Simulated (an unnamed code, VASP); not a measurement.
# The cost of calculations on In9Ga7Sb7As9

The system is an interface cell of composition In9Ga7Sb7As9. A run at the HSE06 level (32 atoms, 4×3×1 k mesh) took 45 s in the unnamed code, on one NVIDIA GB200 GPU and 8 threads of an Arm Neoverse V2.

Cell: 32 atoms, edges of 4.304, 6.087 and 34.538 Å, angles of 90°. Single point with forces, populations and analysis of states, run with the unnamed code. Settings: plane waves to 420 eV with PAW; a 4×3×1 k mesh; no spin polarisation. HSE06 took 45 s on one NVIDIA GB200 GPU and 8 threads of an Arm Neoverse V2. Result: gap 0.27 eV, largest force 0.071 eV/Å.

Another structure of this composition: 32 atoms, edges of 4.304, 6.087 and 34.548 Å, angles of 90°. Single point with forces, stress and fields on a grid, run with VASP 6.6.1. Settings: plane waves to 400 eV with PAW (As, Ga_d, In_d, Sb); a 6×4×1 k mesh; no spin polarisation; PBEsol. Result: gap 0.04 eV, largest force 1.276 eV/Å.

The forces show that the atoms are well away from equilibrium.

The HSE06 run was launched with `dft run in.yaml --threads 8 --pin off --max-ram 118750MiB --runs-dir r --events-out ev --progress --plain --backend cuda --devices 0, --max-vram 170GiB`.

Each time is the wall time of a single run on a shared host, where other jobs can slow it. Other jobs may have used the GPU too. The times of the unnamed code are those of a development build of December 2026. Gaps lie between the cell's highest filled and lowest empty level on the k mesh. The results hold for the settings shown, and need not be converged.
